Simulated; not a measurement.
How long does RPA@PBE take for HfSe2?

HfSe2 has 3 atoms, and is taken here as neutral and with spin multiplicity 5, which need not be its ground state. A run at the RPA@PBE/def2-TZVP level (136 basis functions) needed 7.5 s, on 4 threads of an AMD EPYC 9R45 (Zen 5), building on an earlier run. Every run below took under a minute.

Neighbour distances: Hf–Se 2.56 Å. Single points, run with an electronic-structure code. Settings: def2-TZVP (136 functions); unrestricted; no search from other starts; core potential; started from an earlier run. Hardware for each run: 4 threads of an AMD EPYC 9R45 (Zen 5).

Method     Energy (hartree)  Correlation energy (hartree)  Wall time  Notes
PBE-D4     −4850.36874       –                             6.5 s
revPBE-D4  −4850.72735       –                             2.8 s
r²SCAN-D4  −4851.06880       –                             7.0 s
HSE06-D4   −4850.49479       –                             3.9 s
LC-ωPBE    −4850.41248       –                             13 s
PBE0-D4    −4850.48934       –                             4.3 s
RPA@PBE    −4848.22186       −1.18217                      7.5 s      18 frozen orbitals

No ratio to PBE-D4 is drawn for the higher levels, because of a start from an earlier run.

The RPA@PBE run was launched with:
    dft run in.yaml --threads 4 --pin off --events-out ev --progress --plain --max-ram 3916MiB

Each time is the wall time of a single run on a host shared with other jobs, which makes it rough. The times of the program are those of a development build of December 2026. The results hold for the settings shown, and need not be converged.
